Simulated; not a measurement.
# How long does PBE0 take for C8H19InO2?

C8H19InO2 has 30 atoms, and is taken here with a charge of +1 and with spin multiplicity 2. A run at the PBE0-D4/def2-SVP level (261 basis functions) took 25 s, on 4 threads of an Arm Neoverse V2. Every run below took under a minute.

Neighbour distances include: In–O 2.49 Å, C–O 1.43 Å, C–C 1.53 to 1.55 Å, In–H 1.74 to 1.75 Å. Single points, computed with an electronic-structure code. Settings: def2-SVP (261 functions); unrestricted; no search from other starts; core potential. Each run used 4 threads of an Arm Neoverse V2.
- PBE-D4 (started from an earlier run): 14 s; energy −655.59231 hartree
- PBE0-D4: 25 s; energy −655.63644 hartree
- r²SCAN0-D4 (started from an earlier run): 34 s; energy −655.87604 hartree

No ratio to PBE-D4 is drawn for PBE0-D4 or r²SCAN0-D4, because of different settings or a start from an earlier run.

The PBE0-D4 run was launched with `dft run in.yaml --threads 4 --pin off --events-out ev --progress --plain --max-ram 6963MiB`.

Each time is the wall time of a single run on a host shared with other jobs, which makes it rough. The program was a development build of December 2026, and later builds may differ in speed. Results belong to these settings; their convergence is not shown here.
